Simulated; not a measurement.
# How long does r²SCAN take for C2HF2MgO?

C2HF2MgO has 7 atoms, and is taken here with a charge of +1 and with spin multiplicity 1. A run at the r²SCAN-D4/def2-SVP level (93 basis functions) needed 1.6 s, on 2 threads of an Intel Xeon at 2.7 GHz.

Neighbour distances include: Mg–F 1.71 to 2.44 Å, Mg–C 2.17 Å, C–F 1.32 Å, C–O 1.24 Å. Single points, computed with an electronic-structure code. Each one ran with 2 threads of an Intel Xeon at 2.7 GHz.

| Method | Basis | Energy (hartree) | Wall time | Notes |
| --- | --- | --- | --- | --- |
| r²SCAN-D4 | def2-SVP (93 functions) | −550.93558 | 1.6 s | no search from other starts |
| HF | STO-3G (35 functions) | −542.17998 | 0.24 s |  |

No ratio is drawn from the two times, since the runs differ in settings.

The r²SCAN-D4/def2-SVP run was launched with `dft run input.yaml --threads 2 --pin off --max-ram 4350MiB --events-out events.jsonl --progress --plain --runs-dir runs`.

Times are wall-clock times, each measured once on a host shared with other jobs, which makes it rough. The times of the program are those of a development build of December 2026. Unless noted, its times include a search for a lower state from other starts. The results hold for the settings shown, and need not be converged.
